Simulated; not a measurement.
# LiCoO2: results and run times by method

LiCoO2 has 4 atoms, and is taken here as neutral and with spin multiplicity 5, which need not be its ground state. A run at the RPA@PBE/def2-TZVP level (121 basis functions) took 2.6 s, on 4 threads of an Arm Neoverse V2, building on an earlier run.

Neighbour distances: Co–O 1.68 Å, Li–Co 2.27 Å, Li–O 1.89 Å. Single points, run with an electronic-structure code. Settings: def2-TZVP (121 functions); unrestricted; no search from other starts; started from an earlier run. Each one ran with 4 threads of an Arm Neoverse V2.

| Method | Energy (hartree) | Correlation energy (hartree) | Wall time | Notes |
| --- | --- | --- | --- | --- |
| PBE-D4 | −1540.45844 | – | 1.8 s |  |
| B97M-V | −1540.51705 | – | 16 s |  |
| r²SCAN-D4 | −1540.76588 | – | 8.5 s |  |
| HSE06-D4 | −1540.40259 | – | 4.7 s |  |
| ωB97M-V | −1540.69215 | – | 21 s |  |
| ωB97X-V | −1540.60355 | – | 16 s |  |
| B2PLYP | −1540.53119 | – | 4.8 s | 7 frozen orbitals |
| MP2 | −1539.59741 | −1.00939 | 4.3 s | 7 frozen orbitals |
| RPA@PBE | −1540.07203 | −1.66910 | 2.6 s | 7 frozen orbitals |

No ratio to PBE-D4 is drawn for the higher levels, because of a start from an earlier run.

The RPA@PBE run was launched with `dft run in.yaml --threads 4 --pin off --events-out ev --progress --plain --max-ram 3916MiB`.

Times are wall-clock times, each measured once on a host shared with other jobs, which makes it rough. The times of the program are those of a development build of December 2026. Results belong to these settings; their convergence is not shown here.
